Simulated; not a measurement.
# What PBE and r²SCAN cost for Ti2Te2S

The system is a crystal of composition Ti2Te2S. A run at the r²SCAN level (5 atoms, 12×12×4 k mesh) needed 71 s, on 1 thread of an Intel Xeon at 2.5 GHz (Skylake/Cascade Lake). Every run below took under five minutes.

Cell: 5 atoms, space group P-3m1, edges of 3.618, 3.618 and 10.205 Å, angles of 90°, 90° and 120°, 23.14 Å³ per atom. Single points with forces and stress, run with an electronic-structure code. Settings: a 12×12×4 k mesh; no spin polarisation. Hardware for each run: 1 thread of an Intel Xeon at 2.5 GHz (Skylake/Cascade Lake).

| Method | Basis | Gap (eV) | Pressure (GPa) | Largest force (eV/Å) | Wall time | Notes |
| --- | --- | --- | --- | --- | --- | --- |
| PBE | PAW, 420 eV | none | 0.0 | 0.003 | 3.6 min | also bands on a path, DOS, Bader charges, populations and fields on a grid |
| r²SCAN | PAW, 500 eV | none | −0.5 | 0.210 | 71 s |  |

No ratio is drawn from the two times, since the runs differ in settings.

The r²SCAN run was launched with `dft run input.yaml --threads 1 --pin off --max-ram 2560MiB --backend cpu --events-out ev --progress --plain --runs-dir out`.

Each time is the wall time of a single run on a host shared with other jobs, which makes it rough. The program was a development build of December 2026, and later builds may differ in speed. Results belong to these settings; their convergence is not shown here.
